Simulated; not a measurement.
# The cost of calculations on C6H16Cl2HfN2

C6H16Cl2HfN2 has 27 atoms, and is taken here as neutral and with spin multiplicity 1. A run at the CCSD(T)/def2-TZVPP level (612 basis functions) needed 97 s, on one NVIDIA H100 GPU and 11 threads of an AMD EPYC 7R13 (Zen 3).

Neighbour distances include: Hf–Cl 2.38 Å, Hf–N 2.01 to 2.02 Å, Hf–C 2.92 to 3.12 Å, C–N 1.44 to 1.46 Å. Single points, computed with an electronic-structure code. Settings: core potential. Hardware for each run: one NVIDIA H100 GPU and 11 threads of an AMD EPYC 7R13 (Zen 3).

| Method | Basis | Energy (hartree) | Correlation energy (hartree) | HOMO–LUMO gap (eV) | Dipole (D) | Wall time | Notes |
| --- | --- | --- | --- | --- | --- | --- | --- |
| BLYP-D4 | def2-TZVPP (612 functions) | −1316.43652 | – | 3.93 | – | 2.0 s |  |
| revPBE-D4 | def2-TZVPP (612 functions) | −1316.43264 | – | 3.96 | – | 2.1 s |  |
| B97M-V | def2-TZVPP (612 functions) | −1316.36261 | – | 4.43 | – | 3.1 s |  |
| r²SCAN-D4 | def2-TZVPP (612 functions) | −1316.35969 | – | 4.34 | 3.95 | 2.8 s | also forces |
| HSE06-D4 | def2-TZVPP (612 functions) | −1315.84265 | – | 5.27 | – | 2.6 s |  |
| PBE0-D4 | def2-TZVPP (612 functions) | −1315.88149 | – | 6.04 | – | 2.1 s |  |
| ωB97X-V | def2-TZVPP (612 functions) | −1316.34115 | – | 10.56 | – | 3.0 s |  |
| B2PLYP | def2-TZVPP (612 functions) | −1315.91718 | – | – | – | 3.4 s | 18 frozen orbitals |
| MP2 | def2-QZVPP (1157 functions) | −1314.70883 | −2.37393 | – | – | 6.5 s | 18 frozen orbitals |
| RPA@PBE | def2-TZVPP (612 functions) | −1315.70799 | −3.55013 | – | – | 4.0 s | 18 frozen orbitals |
| CCSD(T) | def2-TZVPP (612 functions) | −1314.67805 | −2.38520 | – | – | 97 s | 18 frozen orbitals |

No ratio to BLYP-D4/def2-TZVPP is drawn for the higher levels, because of different settings or a GPU on a shared host.

The CCSD(T)/def2-TZVPP run was launched with `dft run in.yaml --threads 11 --pin off --events-out ev --progress --plain --max-ram 120832MiB --backend cuda --devices 0, --max-vram 75GiB`.

Each time is the wall time of a single run on a host shared with other jobs, which makes it rough. The program was a development build of December 2026, and later builds may differ in speed. Unless noted, its times include a search for a lower state from other starts. The results hold for the settings shown, and need not be converged.
